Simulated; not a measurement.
# Timings for SnNH2O: HF and r²SCAN

SnNH2O has 5 atoms, and is taken here as neutral and with spin multiplicity 2. A run at the r²SCAN-D4/def2-SVP level (64 basis functions) took 5.4 s, on 1 thread of an AMD EPYC 9R45 (Zen 5). Every run below took under ten seconds.

Neighbour distances: Sn–O 1.76 Å, Sn–N 1.87 Å. No bond of normal length joins SnNO, H and H, which come within 0.80 Å. Single points, computed with an electronic-structure code. Settings: unrestricted. Each one ran with 1 thread of an AMD EPYC 9R45 (Zen 5).

| Method | Basis | Energy (hartree) | Wall time | Notes |
| --- | --- | --- | --- | --- |
| r²SCAN-D4 | def2-SVP (64 functions) | −345.15819 | 5.4 s | no search from other starts; core potential |
| HF | STO-3G (39 functions) | −6091.85713 | 4.2 s |  |

No ratio is drawn from the two times, since the runs differ in settings. ⟨S²⟩ of the unrestricted determinant reaches 2.27, against 0.75 for a pure spin state.

The r²SCAN-D4/def2-SVP run was launched with `dft run input.yaml --threads 1 --pin off --max-ram 2610MiB --events-out events.jsonl --progress --plain --runs-dir runs`.

Each time is the wall time of a single run on a host shared with other jobs, which makes it rough. The program was a development build of December 2026, and later builds may differ in speed. Unless noted, its times include a search for a lower state from other starts. Results belong to these settings; their convergence is not shown here.
